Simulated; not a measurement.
How long does r²SCAN take for ZrZn?

The system is a crystal of composition ZrZn. A relaxation of cell and atoms at the r²SCAN level (4 atoms, 8×8×2 k mesh) finished in 1.7 min, on 1 thread of an Arm Neoverse V1. Every run below took under five minutes.

Starting cell: 4 atoms, space group P4/nmm, edges of 2.838, 2.838 and 8.876 Å, angles of 90°, 17.87 Å³ per atom. Relaxation of cell and atoms, run with an electronic-structure code. Settings: plane waves to 500 eV with PAW; an 8×8×2 k mesh; no spin polarisation. r²SCAN took 1.7 min on 1 thread of an Arm Neoverse V1. Result: relaxed volume 18.54 Å³/atom, no gap.

Starting cell: 4 atoms, space group P4/nmm, edges of 2.812, 2.812 and 8.767 Å, angles of 90°, 17.33 Å³ per atom. Relaxation of cell and atoms, computed with an electronic-structure code. Settings: plane waves to 420 eV with PAW; an 8×8×2 k mesh; no spin polarisation. PBEsol took 36 s on 1 thread of an Arm Neoverse V1. Result: relaxed volume 17.96 Å³/atom, no gap.

The r²SCAN run was launched with:
    dft run input.yaml --threads 1 --pin off --max-ram 2560MiB --backend cpu --events-out ev --progress --plain --runs-dir out

Each time is the wall time of a single run on a host shared with other jobs, which makes it rough. The times of the program are those of a development build of December 2026. The results hold for the settings shown, and need not be converged.
